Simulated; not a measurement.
Os3Au: results and run times by method

The system is a crystal of composition Os3Au. A run at the r²SCAN level (4 atoms, 10×10×10 k mesh) needed 14 s, on 1 thread of an Arm Neoverse V2. Every run below took under a minute.

Starting cell: 4 atoms, space group Pm-3m, edges of 4.193 Å, angles of 90°, 18.43 Å³ per atom. Relaxation of cell and atoms, computed with an electronic-structure code. Settings: plane waves to 420 eV with PAW; a 4×4×4 k mesh; no spin polarisation. PBE took 14 s on 1 thread of an Intel Xeon 6975P-C (Granite Rapids). Result: relaxed volume 28.85 Å³/atom, no gap.

Another cell: 4 atoms, space group Pm-3m, edges of 3.915 Å, angles of 90°, 15.00 Å³ per atom. Single point with forces and stress, run with an electronic-structure code. Settings: plane waves to 500 eV with PAW; a 10×10×10 k mesh; no spin polarisation. r²SCAN took 14 s on 1 thread of an Arm Neoverse V2. Result: no gap, pressure −6.7 GPa.

The r²SCAN run was launched with:
    dft run input.yaml --threads 1 --pin off --max-ram 2560MiB --backend cpu --events-out ev --progress --plain --runs-dir out

Each time is the wall time of a single run on a host shared with other jobs, which makes it rough. The times of the program are those of a development build of December 2026. The results hold for the settings shown, and need not be converged.
